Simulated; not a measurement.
# YH3O3 at 6 levels of theory: results, times and hardware

YH3O3 has 7 atoms, and is taken here as neutral and with spin multiplicity 1. A run at the CCSD(T)/def2-TZVPP level (191 basis functions) took 60 s, on 4 threads of an Intel Xeon Platinum 8375C (Ice Lake), building on an earlier run. Every run below took under five minutes.

Neighbour distances: Y–O 2.10 to 2.14 Å, O–O 1.45 Å, Y–H 2.02 to 2.58 Å, H–H 0.77 Å. Single points, computed with an electronic-structure code. Settings: no search from other starts; core potential; started from an earlier run. Each one ran with 4 threads of an Intel Xeon Platinum 8375C (Ice Lake).

| Method | Basis | Energy (hartree) | Correlation energy (hartree) | HOMO–LUMO gap (eV) | Dipole (D) | Wall time | Notes |
| --- | --- | --- | --- | --- | --- | --- | --- |
| PBE-D4 | def2-TZVP (151 functions) | −265.54966 | – | 2.94 | 5.64 | 1.6 s | also forces |
| r²SCAN-D4 | def2-TZVP (151 functions) | −265.67353 | – | 3.63 | – | 2.4 s |  |
| HSE06-D4 | def2-TZVP (151 functions) | −265.49357 | – | 4.17 | – | 2.2 s |  |
| PBE0-D4 | def2-TZVP (151 functions) | −265.50483 | – | 4.93 | – | 2.0 s |  |
| ωB97M-V | def2-TZVP (151 functions) | −265.61128 | – | 8.34 | – | 6.0 s |  |
| CCSD(T) | def2-TZVPP (191 functions) | −265.21735 | −1.07107 | – | – | 60 s | 3 frozen orbitals |

No ratio to PBE-D4/def2-TZVP is drawn for the higher levels, since the runs differ in settings.

The CCSD(T)/def2-TZVPP run was launched with `dft run in.yaml --threads 4 --pin off --events-out ev --progress --plain --max-ram 3916MiB`.

Times are wall-clock times, each measured once on a host shared with other jobs, which makes it rough. The times of the program are those of a development build of December 2026. Results belong to these settings; their convergence is not shown here.
